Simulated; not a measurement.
AlNHCl at 10 levels of theory: results, times and hardware

AlNHCl has 4 atoms, and is taken here with a charge of +1 and with spin multiplicity 2. A run at the CCSDT(Q)/cc-pVDZ level (55 basis functions) needed 2.4 min, on 1 thread of an Arm Neoverse V2.

Neighbour distances: Al–Cl 2.07 Å, Al–N 1.66 Å, N–H 1.01 Å. Single points, run with an electronic-structure code. Settings: cc-pVDZ (55 functions); unrestricted. Hardware for each run: 1 thread of an Arm Neoverse V2.

Method    Energy (hartree)  Correlation energy (hartree)  Wall time  Notes
PBE       −757.28212        –                             3.9 s
r²SCAN    −757.59124        –                             4.2 s
HF        −756.19881        –                             0.90 s
B3LYP     −757.70888        –                             2.7 s
PBE0      −757.34619        –                             2.7 s
ωB97M-V   −757.62428        –                             12 s
B2PLYP    −757.36347        –                             3.0 s      11 frozen orbitals
RPA@PBE   −756.68798        −0.51677                      4.7 s      11 frozen orbitals
CCSD(T)   −756.54219        −0.34338                      5.5 s      11 frozen orbitals
CCSDT(Q)  −756.54405        −0.34524                      2.4 min    11 frozen orbitals

No ratio to PBE is drawn for the higher levels, because of searches for a lower state. CCSDT(Q) lies 1.86 millihartree below CCSD(T).

The CCSDT(Q) run was launched with:
    dft run in.yaml --threads 1 --pin off --events-out ev --progress --plain --max-ram 2393MiB

Times are wall-clock times, each measured once on a host shared with other jobs, which makes it rough. The times of the program are those of a development build of December 2026. Unless noted, its times include a search for a lower state from other starts. The results hold for the settings shown, and need not be converged.
